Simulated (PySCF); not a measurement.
# What mPW1PW91 and PBE0 cost for C6H7N3

C6H7N3 (SMILES C#CCn1cc(C)nn1) has 16 atoms, and is taken here as neutral and with spin multiplicity 1. An NMR calculation at the PBE0/pcSseg-1 level (188 basis functions) took 41 s in PySCF, on 1 thread of an Arm Neoverse N1.

Neighbour distances: N–N 1.28 to 1.33 Å, C–N 1.35 to 1.44 Å, C–C 1.20 to 1.48 Å, C–H 1.05 to 1.10 Å. NMR calculations, run with PySCF 2.14.0 (with in-house routines). Settings: density fitting. Each one ran with 1 thread of an Arm Neoverse N1.

| Method | Basis | Mean C shielding (ppm) | Mean H shielding (ppm) | HOMO–LUMO gap (eV) | Wall time | Notes |
| --- | --- | --- | --- | --- | --- | --- |
| PBE0 | pcSseg-1 (188 functions) | 104.3 | 27.74 | 7.09 | 41 s | also field gradients |
| mPW1PW91 | MINI (52 functions) | 156.3 | 26.37 | 6.92 | 7.9 s |  |

No ratio is drawn from the two times, since the runs differ in settings.

Times are wall-clock times, each measured once on a host shared with other jobs, which makes it rough. The results hold for the settings shown, and need not be converged.
